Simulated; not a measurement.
# Timings for LaTiGe: PBE, r²SCAN and more

The system is a crystal of composition LaTiGe. A relaxation of cell and atoms at the r²SCAN level (6 atoms, 8×8×4 k mesh) finished in 54 s, on 8 threads of an Arm Neoverse V2. Every run below took under a minute.

Starting cell: 6 atoms, space group P4/nmm, edges of 4.173, 4.173 and 8.308 Å, angles of 90°, 24.11 Å³ per atom. Relaxations of cell and atoms, run with an electronic-structure code. Further output: fields on a grid. Settings: an 8×8×4 k mesh; no spin polarisation. Each one ran with 8 threads of an Arm Neoverse V2.
- PBE (plane waves to 420 eV with PAW): 25 s; relaxed volume 23.34 Å³/atom, no gap
- PBEsol (plane waves to 420 eV with PAW): 23 s; relaxed volume 22.26 Å³/atom, no gap
- r²SCAN (plane waves to 500 eV with PAW): 54 s; relaxed volume 23.25 Å³/atom, no gap

No ratio to PBE is drawn for r²SCAN, since the runs differ in settings.

The r²SCAN run was launched with `dft run input.yaml --threads 8 --pin off --max-ram 14336MiB --backend cpu --events-out ev --progress --plain --runs-dir out`.

Times are wall-clock times, each measured once on a host shared with other jobs, which makes it rough. The program was a development build of December 2026, and later builds may differ in speed. The results hold for the settings shown, and need not be converged.
